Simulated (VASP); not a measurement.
BiI3 at 4 levels of theory: results, times and hardware

The system is a crystal of composition BiI3. A run at the HSE06 level (8 atoms, 3×3×3 k mesh) finished in 50 min in VASP, with 4 MPI ranks on an Intel Xeon Platinum 8259CL (Cascade Lake).

Cell: 8 atoms, space group R-3, edges of 8.127 Å, angles of 55.1°, 42.08 Å³ per atom. Single points with forces, stress and bands on a path, computed with VASP 6.6.1. Settings: plane waves to 520 eV with PAW (Bi_d, I); no spin polarisation.

Method  k mesh  Gap (eV)  Pressure (GPa)  Largest force (eV/Å)  Wall time  Hardware                                                Notes
PBE     3×3×3   2.38      1.4             0.013                 53 s       4 MPI ranks, Intel Xeon Platinum 8259CL (Cascade Lake)
r²SCAN  5×5×5   2.72      0.7             0.090                 32 min     2 MPI ranks, Intel Xeon 6975P-C (Granite Rapids)
HSE06   3×3×3   3.05      0.4             0.226                 50 min     4 MPI ranks, Intel Xeon Platinum 8259CL (Cascade Lake)  PRECFOCK = Fast
PBE0    3×3×3   3.68      0.4             0.228                 50 min     4 MPI ranks, Intel Xeon Platinum 8259CL (Cascade Lake)  PRECFOCK = Fast

No ratio to PBE is drawn for r²SCAN, HSE06 or PBE0, because of different hardware or settings or possibly different loads on the hosts. The gap is 0.67 eV wider with HSE06 than with PBE. The times of HSE06 and PBE0 include a first step with PBE, which took 33 s and 39 s. A busy host probably lengthened the run of HSE06.

Each step of the HSE06 run was launched with:
    mpirun -np 4 vasp_std > vasp.out

Each time is the wall time of a single run on a host shared with other jobs, which makes it rough. Gaps are read on the k mesh, which can miss the band edges. The results hold for the settings shown, and need not be converged.
